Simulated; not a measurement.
# What PBE and r²SCAN cost for PbSe

The system is a crystal of composition PbSe. A run at the r²SCAN level (8 atoms, 4×8×8 k mesh) took 78 s, on 4 threads of an Intel Xeon at 2.5 GHz (Skylake/Cascade Lake). Every run below took under five minutes.

Cell: 8 atoms, space group Fm-3m, edges of 12.269, 4.336 and 4.338 Å, angles of 90°, 28.85 Å³ per atom. Single points with forces, stress and bands on a path, computed with an electronic-structure code. Settings: a 4×8×8 k mesh; no spin polarisation. Each run used 4 threads of an Intel Xeon at 2.5 GHz (Skylake/Cascade Lake).
- PBE-D3(BJ) (plane waves to 420 eV with PAW): 2.1 min; gap 0.30 eV, pressure 0.0 GPa
- r²SCAN (plane waves to 500 eV with PAW): 78 s; gap 0.59 eV, pressure 1.2 GPa

No cost ratio is given, since the runs differ in settings.

The r²SCAN run was launched with `dft run input.yaml --threads 4 --pin off --max-ram 10240MiB --backend cpu --events-out ev --progress --plain --runs-dir out`.

Times are wall-clock times, each measured once on a host shared with other jobs, which makes it rough. The program was a development build of December 2026, and later builds may differ in speed. Gaps are read on the k mesh, which can miss the band edges. The results hold for the settings shown, and need not be converged.
